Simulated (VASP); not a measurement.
GeS2F12: results and run times by method

The system is a periodic cell of composition GeS2F12. A run at the r²SCAN level (30 atoms, 3×3×4 k mesh) took 4.8 min in VASP, on one NVIDIA H100 GPU and 4 MPI ranks on an AMD EPYC 7R13 (Zen 3).

Cell: 30 atoms, space group Pnnm, edges of 7.445, 9.491 and 6.035 Å, angles of 90°, 14.21 Å³ per atom. Single points with forces, stress and field gradients, computed with VASP 6.6.1. Settings: a 3×3×4 k mesh; no spin polarisation. Hardware for each run: one NVIDIA H100 GPU and 4 MPI ranks on an AMD EPYC 7R13 (Zen 3).

Method  Basis                     Gap (eV)  Pressure (GPa)  Largest force (eV/Å)  Wall time
PBE     PAW (F, Ge_d, S), 520 eV  5.29      4.5             0.928                 2.8 min
r²SCAN  PAW (F, Ge_d, S), 580 eV  5.92      0.1             0.038                 4.8 min

No ratio is drawn from the two times, since the runs differ in settings. The time of r²SCAN includes a first step with PBE, which took 2.1 min. A busy host probably lengthened the run of PBE.

Each step of the r²SCAN run was launched with:
    mpirun -np 4 vasp_std > vasp.out

Times are wall-clock times, each measured once on a shared host, where other jobs can slow it. Other jobs may have used the GPU too. Gaps are read on the k mesh, which can miss the band edges. The results hold for the settings shown, and need not be converged.
